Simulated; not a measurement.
# CH7AsSi2: results and run times by method

CH7AsSi2 (SMILES [SiH3][As]1C[SiH2]1) has 11 atoms, and is taken here as neutral and with spin multiplicity 1. A run at the CCSD(T)/def2-TZVPP level (261 basis functions) finished in 2.4 min, on 4 threads of an Arm Neoverse V2.

Neighbour distances include: Si–As 2.31 to 2.36 Å, C–As 2.06 Å, Si–C 1.84 Å, Si–H 1.48 to 1.49 Å. Single points, run with an electronic-structure code. Each one ran with 4 threads of an Arm Neoverse V2.

| Method | Basis | Energy (hartree) | Correlation energy (hartree) | HOMO–LUMO gap (eV) | Dipole (D) | Wall time | Notes |
| --- | --- | --- | --- | --- | --- | --- | --- |
| LDA | def2-TZVPP (261 functions) | −2851.18125 | – | 4.70 | – | 1.2 s |  |
| BLYP-D4 | def2-TZVPP (261 functions) | −2857.22921 | – | 4.73 | – | 2.0 s |  |
| B97M-V | def2-TZVPP (261 functions) | −2856.64126 | – | 5.20 | – | 9.5 s |  |
| r²SCAN-D4 | def2-TZVPP (261 functions) | −2857.11608 | – | 5.21 | 1.02 | 5.0 s | also forces |
| HSE06-D4 | def2-TZVPP (261 functions) | −2856.62790 | – | 5.78 | – | 3.5 s |  |
| PBE0-D4 | def2-TZVPP (261 functions) | −2856.64279 | – | 6.54 | – | 3.4 s |  |
| r²SCAN0-D4 | def2-TZVPP (261 functions) | −2857.09244 | – | 6.81 | – | 5.5 s |  |
| B2PLYP | def2-TZVPP (261 functions) | −2856.54066 | – | – | – | 6.0 s | 20 frozen orbitals |
| MP2 | def2-QZVPP (496 functions) | −2855.09881 | −1.00823 | – | – | 23 s | 20 frozen orbitals |
| RPA@PBE | def2-TZVPP (261 functions) | −2855.15686 | −1.19541 | – | – | 4.7 s | 20 frozen orbitals |
| CCSD(T) | def2-TZVPP (261 functions) | −2854.80049 | −0.77423 | – | – | 2.4 min | 20 frozen orbitals |

On like hardware and at like settings, B2PLYP/def2-TZVPP took about 4.8 times as long as LDA/def2-TZVPP, RPA@PBE/def2-TZVPP about 3.7 times and CCSD(T)/def2-TZVPP about 110 times. No ratio to LDA/def2-TZVPP is drawn for r²SCAN-D4/def2-TZVPP or MP2/def2-QZVPP, since the runs differ in settings.

Each time is the wall time of a single run on a shared host, where other jobs can slow it. The times of the program are those of a development build of December 2026. Unless noted, its times include a search for a lower state from other starts. Results belong to these settings; their convergence is not shown here.
